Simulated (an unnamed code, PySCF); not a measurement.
# What LDA and CCSD(T) cost for SiH3S2F

SiH3S2F (SMILES F[SiH](S)S) has 7 atoms, and is taken here as neutral and with spin multiplicity 1. A run at the CCSD(T)/def2-TZVPP level (199 basis functions) took 71 s in the unnamed code, on 2 threads of an Arm Neoverse V1.

Neighbour distances: Si–S 2.11 to 2.12 Å, Si–F 1.60 Å, S–H 1.34 to 1.35 Å, Si–H 1.48 Å. Single points, run with the unnamed code. Each one ran with 2 threads of an Arm Neoverse V1.

| Method | Basis | Energy (hartree) | Correlation energy (hartree) | HOMO–LUMO gap (eV) | Dipole (D) | Wall time | Notes |
| --- | --- | --- | --- | --- | --- | --- | --- |
| LDA | def2-TZVPP (199 functions) | −1183.18529 | – | 5.49 | – | 1.4 s |  |
| BLYP-D4 | def2-TZVPP (199 functions) | −1187.72936 | – | 5.42 | – | 2.4 s |  |
| B97M-V | def2-TZVPP (199 functions) | −1187.42401 | – | 6.09 | – | 12 s |  |
| r²SCAN-D4 | def2-TZVPP (199 functions) | −1187.61729 | – | 6.18 | 1.30 | 6.5 s | also forces |
| HSE06-D4 | def2-TZVPP (199 functions) | −1187.21967 | – | 6.93 | – | 4.2 s |  |
| PBE0-D4 | def2-TZVPP (199 functions) | −1187.24540 | – | 7.71 | – | 3.6 s |  |
| ωB97X-V | def2-TZVPP (199 functions) | −1187.53433 | – | 12.20 | – | 10 s |  |
| PBE-QIDH | def2-TZVPP (199 functions) | −1186.97496 | – | – | – | 6.5 s | 16 frozen orbitals |
| MP2 | def2-QZVPP (357 functions) | −1186.22345 | −0.79039 | – | – | 18 s | 16 frozen orbitals |
| RPA@PBE | def2-TZVPP (199 functions) | −1186.53308 | −1.19351 | – | – | 5.5 s | 16 frozen orbitals |
| CCSD(T) | def2-TZVPP (199 functions) | −1186.19491 | −0.79848 | – | – | 71 s | 16 frozen orbitals |

On like hardware and at like settings, PBE-QIDH/def2-TZVPP took about 4.5 times as long as LDA/def2-TZVPP, RPA@PBE/def2-TZVPP about 3.8 times and CCSD(T)/def2-TZVPP about 49 times. No ratio to LDA/def2-TZVPP is drawn for r²SCAN-D4/def2-TZVPP or MP2/def2-QZVPP, since the runs differ in settings.

Neighbour distances: Si–S 2.11 to 2.12 Å, Si–F 1.60 Å, S–H 1.34 to 1.35 Å, Si–H 1.48 Å. Single points, computed with PySCF 2.14.0. Settings: 6-31G* (74 functions).

| Method | Energy (hartree) | HOMO–LUMO gap (eV) | Dipole (D) | Notes |
| --- | --- | --- | --- | --- |
| BLYP | −1187.53882 | 5.74 | 1.75 | also forces |
| B3LYP | −1187.62216 | 7.54 | 1.85 | also forces |
| G₀W₀@SVWN5 | – | 11.92 | – |  |

At the same numerical settings on the same kind of machine, B3LYP took about as long as BLYP. No ratio to BLYP is drawn for G₀W₀@SVWN5, since the runs differ in hardware and settings. The GW gap is that between quasiparticle levels.

The CCSD(T)/def2-TZVPP run was launched with `dft run in.yaml --threads 2 --pin off --events-out ev --progress --plain --max-ram 4352MiB`.

Each time is the wall time of a single run on a shared host, where other jobs can slow it. The unnamed code was a development build of December 2026, and later builds may differ in speed. Unless noted, its times include a search for a lower state from other starts. The results hold for the settings shown, and need not be converged.
